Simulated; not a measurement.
# Rb2KRhF6 at 3 levels of theory: results, times and hardware

The system is a crystal of composition Rb2KRhF6. A run at the PBE0 level (10 atoms, 4×4×4 k mesh) finished in 45 s, on 4 threads of an Intel Xeon Platinum 8488C (Sapphire Rapids). Every run below took under five minutes.

Starting cell: 10 atoms, space group Fm-3m, edges of 6.276 Å, angles of 60°, 17.48 Å³ per atom. Relaxations of cell and atoms, run with an electronic-structure code. Settings: a 6×6×6 k mesh; no spin polarisation.

| Method | Basis | Relaxed volume (Å³/atom) | Gap (eV) | Wall time | Hardware |
| --- | --- | --- | --- | --- | --- |
| PBE | PAW, 420 eV | 18.61 | 2.08 | 83 s | 1 thread, Arm Neoverse V1 |
| r²SCAN | PAW (an earlier set), 500 eV | 17.65 | 2.82 | 14 s | 4 threads, Intel Xeon Platinum 8488C (Sapphire Rapids) |

No ratio is drawn from the two times, since the runs differ in hardware and settings.

Another cell: 10 atoms, space group Fm-3m, edges of 6.296 Å, angles of 60°, 17.65 Å³ per atom. Single point with forces, stress, DOS, Bader charges, populations and fields on a grid, run with an electronic-structure code. Settings: plane waves to 420 eV with PAW (an earlier set); a 4×4×4 k mesh; no spin polarisation. PBE0 took 45 s on 4 threads of an Intel Xeon Platinum 8488C (Sapphire Rapids). Result: gap 5.51 eV, pressure 0.4 GPa, largest force 0.235 eV/Å.

The PBE0 run was launched with `dft run input.yaml --threads 4 --pin off --max-ram 10240MiB --backend cpu --events-out ev --progress --plain --runs-dir out`.

Times are wall-clock times, each measured once on a host shared with other jobs, which makes it rough. The times of the program are those of a development build of December 2026. Gaps are read on the k mesh, which can miss the band edges. The results hold for the settings shown, and need not be converged.
